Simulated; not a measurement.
How long does r²SCAN take for Ta3Au2AsO13?

The system is a periodic cell of composition Ta3Au2AsO13. A relaxation of cell and atoms at the r²SCAN level (19 atoms, 4×3×3 k mesh) finished in 3.2 min, on 8 threads of an Arm Neoverse V2. Every run below took under five minutes.

Starting cell: 19 atoms, space group P1, edges of 5.724, 6.389 and 8.473 Å, angles of 80.9°, 88.2° and 78.3°, 15.77 Å³ per atom. Relaxations of cell and atoms, computed with an electronic-structure code. Settings: a 4×3×3 k mesh; no spin polarisation. Each one ran with 8 threads of an Arm Neoverse V2.

Method  Basis        Relaxed volume (Å³/atom)  Gap (eV)  Wall time
PBE-D4  PAW, 420 eV  15.25                     1.42      2.3 min
PBEsol  PAW, 420 eV  15.12                     1.43      3.4 min
r²SCAN  PAW, 500 eV  15.12                     1.74      3.2 min

No ratio to PBE-D4 is drawn for r²SCAN, since the runs differ in settings.

The r²SCAN run was launched with:
    dft run input.yaml --threads 8 --pin off --max-ram 20480MiB --backend cpu --events-out ev --progress --plain --runs-dir out

Each time is the wall time of a single run on a shared host, where other jobs can slow it. The times of the program are those of a development build of December 2026. Gaps are read on the k mesh, which can miss the band edges. The results hold for the settings shown, and need not be converged.
